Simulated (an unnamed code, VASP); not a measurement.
# The cost of calculations on K2Br

The system is a crystal of composition K2Br. A relaxation of cell and atoms at the r²SCAN level (3 atoms, 4×4×4 k mesh) took 12 s in the unnamed code, on 1 thread of an Intel Xeon 6975P-C (Granite Rapids).

Starting cell: 3 atoms, space group Fm-3m, edges of 5.223 Å, angles of 60°, 33.59 Å³ per atom. Relaxation of cell and atoms, computed with the unnamed code. Settings: plane waves to 500 eV with PAW; a 4×4×4 k mesh; no spin polarisation. r²SCAN took 12 s on 1 thread of an Intel Xeon 6975P-C (Granite Rapids). Result: relaxed volume 45.75 Å³/atom, no gap.

Another cell: 3 atoms, space group Fm-3m, edges of 5.763 Å, angles of 60°, 45.11 Å³ per atom. Single point, computed with VASP 6.6.1. Settings: plane waves to 520 eV with PAW (Br, K_sv); a 10×10×10 k mesh; no spin polarisation; PBEsol. Result: no gap, pressure 0.1 GPa.

A busy host probably lengthened the run of PBEsol.

The r²SCAN run was launched with `dft run input.yaml --threads 1 --pin off --max-ram 2560MiB --backend cpu --events-out ev --progress --plain --runs-dir out`.

Times are wall-clock times, each measured once on a host shared with other jobs, which makes it rough. The times of the unnamed code are those of a development build of December 2026. Results belong to these settings; their convergence is not shown here.
